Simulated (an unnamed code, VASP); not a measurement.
# Al3SbN2 at 3 levels of theory: results, times and hardware

The system is a crystal of composition Al3SbN2. A run at the HSE06 level (6 atoms, 6×6×2 k mesh) needed 46 s in the unnamed code, on 4 threads of an Arm Neoverse N1.

Cell: 6 atoms, space group P3m1, edges of 3.091, 3.091 and 11.485 Å, angles of 90°, 90° and 120°, 15.84 Å³ per atom. Single points with forces and stress, computed with the unnamed code. Settings: no spin polarisation.

| Method | Basis | k mesh | Gap (eV) | Pressure (GPa) | Largest force (eV/Å) | Wall time | Hardware | Notes |
| --- | --- | --- | --- | --- | --- | --- | --- | --- |
| PBE | PAW, 420 eV | 6×6×2 | none | 2.8 | 0.213 | 2.5 s | 4 threads, Arm Neoverse N1 | also fields on a grid |
| r²SCAN | PAW, 500 eV | 12×12×2 | none | 0.0 | 0.001 | 6.7 s | 4 threads, Arm Neoverse V2 | also bands on a path and fields on a grid |
| HSE06 | PAW, 420 eV | 6×6×2 | none | 0.3 | 0.097 | 46 s | 4 threads, Arm Neoverse N1 |  |

No ratio to PBE is drawn for r²SCAN or HSE06, since the runs differ in hardware or settings.

The cell is the same as above. Single points with forces and stress, run with VASP 6.6.1. Settings: a 6×6×2 k mesh; no spin polarisation.

| Method | Basis | Gap (eV) | Pressure (GPa) | Largest force (eV/Å) | Hardware | Notes |
| --- | --- | --- | --- | --- | --- | --- |
| PBE | PAW (Al, N, Sb), 520 eV | none | 2.7 | 0.190 | 1 MPI rank, Intel Xeon 6975P-C (Granite Rapids) |  |
| r²SCAN | PAW (Al, N, Sb), 660 eV | none | 0.0 | 0.044 | 1 MPI rank, Intel Xeon (Emerald Rapids) |  |
| HSE06 | PAW (Al, N, Sb), 520 eV | none | −0.1 | 0.106 | 1 MPI rank, Intel Xeon 6975P-C (Granite Rapids) | PRECFOCK = Fast |

Starting cell: 6 atoms, space group P3m1, edges of 3.114, 3.114 and 11.304 Å, angles of 90°, 90° and 120°, 15.83 Å³ per atom. Relaxation of cell and atoms, run with the unnamed code. Further output: fields on a grid. Settings: plane waves to 500 eV with PAW; a 12×12×2 k mesh; no spin polarisation. r²SCAN took 32 s on 4 threads of an Arm Neoverse V2. Result: relaxed volume 15.84 Å³/atom, no gap.

The HSE06 (unnamed code) run was launched with `dft run input.yaml --threads 4 --pin off --max-ram 4608MiB --backend cpu --events-out ev --progress --plain --runs-dir out`.

Each time is the wall time of a single run on a host shared with other jobs, which makes it rough. The times of the unnamed code are those of a development build of December 2026. The results hold for the settings shown, and need not be converged.
